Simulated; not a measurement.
# The cost of calculations on Al16AsN15

The system is a supercell of composition Al16AsN15 with a charge of −1 per cell. A run at the HSE06 level (32 atoms, 1×1×1 shifted k mesh) needed 45 s, on one NVIDIA H100 GPU and 2 threads of an AMD EPYC 7R13 (Zen 3), building on an earlier run.

Cell: 32 atoms, edges of 6.260, 6.260 and 10.036 Å, angles of 90°, 90° and 120°, 10.65 Å³ per atom. Single points with forces, computed with an electronic-structure code. Settings: a 1×1×1 shifted k mesh; spin-polarised; total moment held. Each run used one NVIDIA H100 GPU and 2 threads of an AMD EPYC 7R13 (Zen 3).
- PBE (plane waves to 550 eV with PAW): 14 s; gap 1.31 eV, largest force 0.023 eV/Å, net moment 1.00 μB
- r²SCAN (plane waves to 500 eV with PAW): 25 s; gap 2.03 eV, largest force 0.106 eV/Å, net moment 1.00 μB
- HSE06 (plane waves to 420 eV with PAW; started from an earlier run; also populations, field gradients and analysis of states): 45 s; gap 2.46 eV, largest force 0.092 eV/Å, net moment 1.00 μB

No ratio to PBE is drawn for r²SCAN or HSE06, since the runs differ in settings.

Each time is the wall time of a single run on a host shared with other jobs, which makes it rough. Other jobs may have used the GPU too. The program was a development build of December 2026, and later builds may differ in speed. With spin, its times can include a search for a lower state. Gaps lie between the cell's highest filled and lowest empty level on the k mesh. The 1×1×1 mesh is coarse, and a denser one would cost more. The results hold for the settings shown, and need not be converged.
